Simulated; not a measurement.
# MgBH3O at 6 levels of theory: results, times and hardware

MgBH3O has 6 atoms, and is taken here as neutral and with spin multiplicity 1. A run at the CCSD(T)/def2-TZVPP level (136 basis functions) took 18 s, on 2 threads of an Arm Neoverse V1. Every run below took under a minute.

Neighbour distances include: Mg–O 1.97 Å, Mg–B 2.53 Å, B–O 1.45 Å, Mg–H 1.69 to 1.87 Å. Single points, run with an electronic-structure code. Settings: def2-TZVPP (136 functions). Hardware for each run: 2 threads of an Arm Neoverse V1.

| Method | Energy (hartree) | Correlation energy (hartree) | HOMO–LUMO gap (eV) | Wall time | Notes |
| --- | --- | --- | --- | --- | --- |
| PBE-D4 | −301.67859 | – | – | 1.2 s |  |
| r²SCAN-D4 | −301.84528 | – | – | 2.6 s |  |
| B3LYP-D4 | −301.96577 | – | – | 1.6 s |  |
| PBE0-D4 | −301.70263 | – | 3.85 | 1.4 s |  |
| ωB97M-V | −301.87782 | – | – | 6.5 s |  |
| CCSD(T) | −301.47518 | −0.59615 | – | 18 s | 3 frozen orbitals |

At the same numerical settings on the same kind of machine, r²SCAN-D4 took about 2.0 times as long as PBE-D4, ωB97M-V about 5.2 times and CCSD(T) about 14 times.

The CCSD(T) run was launched with `dft run in.yaml --threads 2 --pin off --events-out ev --progress --plain --max-ram 4352MiB`.

Each time is the wall time of a single run on a host shared with other jobs, which makes it rough. The program was a development build of December 2026, and later builds may differ in speed. Unless noted, its times include a search for a lower state from other starts. Results belong to these settings; their convergence is not shown here.
